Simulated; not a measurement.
How long does r²SCAN take for C2H5AlLi?

C2H5AlLi (SMILES [LiH][AlH][CH][CH2]) has 9 atoms, and is taken here as neutral and with spin multiplicity 2. A run at the r²SCAN-D4/def2-SVP level (80 basis functions) took 2.4 s, on 2 threads of an Intel Xeon at 2.7 GHz.

Neighbour distances include: Al–C 2.00 Å, Li–Al 2.61 Å, C–C 1.33 Å, Al–H 1.61 Å. Single points, run with an electronic-structure code. Settings: unrestricted. Each one ran with 2 threads of an Intel Xeon at 2.7 GHz.

Method     Basis                    Energy (hartree)  Wall time  Notes
r²SCAN-D4  def2-SVP (80 functions)  −328.82297        2.4 s      no search from other starts
HF         STO-3G (29 functions)    −323.96699        0.35 s

No cost ratio is given, since the runs differ in settings. ⟨S²⟩ of the unrestricted determinant reaches 1.03, against 0.75 for a pure spin state.

The r²SCAN-D4/def2-SVP run was launched with:
    dft run input.yaml --threads 2 --pin off --max-ram 4350MiB --events-out events.jsonl --progress --plain --runs-dir runs

Each time is the wall time of a single run on a shared host, where other jobs can slow it. The program was a development build of December 2026, and later builds may differ in speed. Unless noted, its times include a search for a lower state from other starts. Results belong to these settings; their convergence is not shown here.
